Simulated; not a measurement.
How long does RPA@PBE take for C4Cl2O8V?

C4Cl2O8V has 15 atoms, and is taken here with a charge of −2 and with spin multiplicity 2. A run at the RPA@PBE/def2-TZVP level (491 basis functions) needed 7.5 s, on one NVIDIA H100 GPU and 2 threads of an AMD EPYC 7R13 (Zen 3), building on an earlier run. Every run below took under ten seconds.

Neighbour distances include: V–Cl 2.31 Å, V–O 1.91 to 1.99 Å, V–C 2.83 to 2.86 Å, C–O 1.22 to 1.32 Å. Single points, computed with an electronic-structure code. Settings: def2-TZVP (491 functions); unrestricted; no search from other starts; started from an earlier run. Each run used one NVIDIA H100 GPU and 2 threads of an AMD EPYC 7R13 (Zen 3).

Method     Energy (hartree)  Correlation energy (hartree)  Wall time  Notes
LDA        −2608.74220       –                             6.0 s      density fitting
PBE-D4     −2618.04086       –                             7.5 s      density fitting; also forces
r²SCAN-D4  −2618.95144       –                             8.0 s      density fitting
PBE0-D4    −2618.05064       –                             4.9 s      density fitting
MP2        −2616.14033       −3.26411                      7.5 s      27 frozen orbitals
RPA@PBE    −2617.54896       −4.98723                      7.5 s      27 frozen orbitals

No ratio to PBE-D4 is drawn for the higher levels, since the runs differ in settings. The highest filled level lies above zero in at least one run, where the extra charge is then held only by the finite basis.

The RPA@PBE run was launched with:
    dft run in.yaml --threads 2 --pin off --events-out ev --progress --plain --max-ram 22528MiB --backend cuda --devices 0, --max-vram 18GiB

Times are wall-clock times, each measured once on a host shared with other jobs, which makes it rough. Other jobs may have used the GPU too. The times of the program are those of a development build of December 2026. The results hold for the settings shown, and need not be converged.
